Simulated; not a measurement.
# How long does r²SCAN take for GaPNH2F2?

GaPNH2F2 (SMILES FP[NH][Ga][F]) has 7 atoms, and is taken here as neutral and with spin multiplicity 2. A run at the r²SCAN-D4/def2-SVP level (102 basis functions) took 1.4 s, on 2 threads of an AMD EPYC 9R45 (Zen 5). Every run below took under ten seconds.

Neighbour distances include: Ga–F 1.81 Å, Ga–N 2.10 Å, P–F 1.67 Å, P–N 1.63 Å. Single points, run with an electronic-structure code. Settings: unrestricted. Hardware for each run: 2 threads of an AMD EPYC 9R45 (Zen 5).
- r²SCAN-D4 (def2-SVP, 102 functions; no search from other starts): 1.4 s; energy −2521.19659 hartree
- HF (STO-3G, 44 functions): 2.1 s; energy −2488.85914 hartree

No cost ratio is given, since the runs differ in settings.

The r²SCAN-D4/def2-SVP run was launched with `dft run input.yaml --threads 2 --pin off --max-ram 4350MiB --events-out events.jsonl --progress --plain --runs-dir runs`.

Times are wall-clock times, each measured once on a host shared with other jobs, which makes it rough. The times of the program are those of a development build of December 2026. Unless noted, its times include a search for a lower state from other starts. Results belong to these settings; their convergence is not shown here.
